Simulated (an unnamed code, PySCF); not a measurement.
# What PBE and CCSD(T) cost for WSiNH4F5

WSiNH4F5 has 12 atoms, and is taken here as neutral and with spin multiplicity 1.

Neighbour distances include: W–Si 3.35 Å, W–F 1.85 to 1.87 Å, W–N 1.93 Å, Si–N 1.79 Å. Single points, computed with the unnamed code. Settings: def2-TZVPP; core potential.

| Method | Energy (hartree) | Dipole (D) | Wall time | Hardware | Notes |
| --- | --- | --- | --- | --- | --- |
| LDA | −908.66443 | 3.66 | 1.6 s | 8 threads, Intel Xeon 6975P-C (Granite Rapids) | also forces |
| PBE-D4 | −912.90729 | 3.50 | 2.0 s | 8 threads, Intel Xeon 6975P-C (Granite Rapids) | also forces |
| B97M-V | −913.27506 | 3.49 | 5.9 s | 8 threads, Intel Xeon 6975P-C (Granite Rapids) | also forces |
| r²SCAN-D4 | −913.32959 | 3.63 | 3.2 s | 8 threads, Intel Xeon 6975P-C (Granite Rapids) | also forces |
| B3LYP-D4 | −913.58930 | 3.82 | 3.8 s | 8 threads, Intel Xeon 6975P-C (Granite Rapids) | also forces |
| PBE0-D4 | −912.85269 | 3.81 | 4.1 s | 8 threads, Intel Xeon 6975P-C (Granite Rapids) | also forces |
| ωB97M-V | −913.26215 | 3.70 | 7.8 s | 8 threads, Intel Xeon 6975P-C (Granite Rapids) | also forces |
| B2PLYP | −912.97447 | – | 6.9 s | 8 threads, Intel Xeon 6975P-C (Granite Rapids) |  |
| MP2 | −911.86935 | – | 4.2 s | 8 threads, Intel Xeon 6975P-C (Granite Rapids) |  |
| CCSD(T) | −911.92896 | – | 15 s | 1 × NVIDIA H100 + 2 threads, AMD EPYC 7R13 (Zen 3) |  |

At the same numerical settings on the same kind of machine, r²SCAN-D4 took about 1.6 times as long as PBE-D4, and ωB97M-V about 3.9 times. No ratio to PBE-D4 is drawn for B2PLYP, MP2 or CCSD(T), since the runs differ in hardware or settings.

Another geometry was used too. Neighbour distances include: W–Si 3.35 Å, W–F 1.84 to 1.87 Å, W–N 1.93 Å, Si–N 1.77 Å. Single points, run with PySCF 2.14.0. Settings: density fitting; core potential. Each one ran with 8 threads of an Arm Neoverse V2.

| Method | Basis | Energy (hartree) | Correlation energy (hartree) | HOMO–LUMO gap (eV) | Dipole (D) | Notes |
| --- | --- | --- | --- | --- | --- | --- |
| PBE-D4 | def2-TZVPP (340 functions) | −912.90671 | – | 3.01 | 3.41 |  |
| r²SCAN-D4 | def2-TZVPP (340 functions) | −913.32993 | – | 3.35 | 3.54 |  |
| PBE0-D4 | def2-TZVPP (340 functions) | −912.85342 | – | 5.09 | 3.72 |  |
| B2PLYP | def2-TZVPP (340 functions) | −912.97464 | – | – | – | 12 frozen orbitals |
| MP2 | def2-TZVPP (340 functions) | −911.86924 | −2.06447 | – | – | 12 frozen orbitals |
| CCSD(T) | def2-SVP (154 functions) | −910.56667 | −1.61518 | – | – | 12 frozen orbitals |

The CCSD(T)/def2-SVP run was launched with `python input.py`.

Each time is the wall time of a single run on a host shared with other jobs, which makes it rough. Other jobs may have used the GPU too. The times of the unnamed code are those of a development build of December 2026. Unless noted, its times include a search for a lower state from other starts. The results hold for the settings shown, and need not be converged.
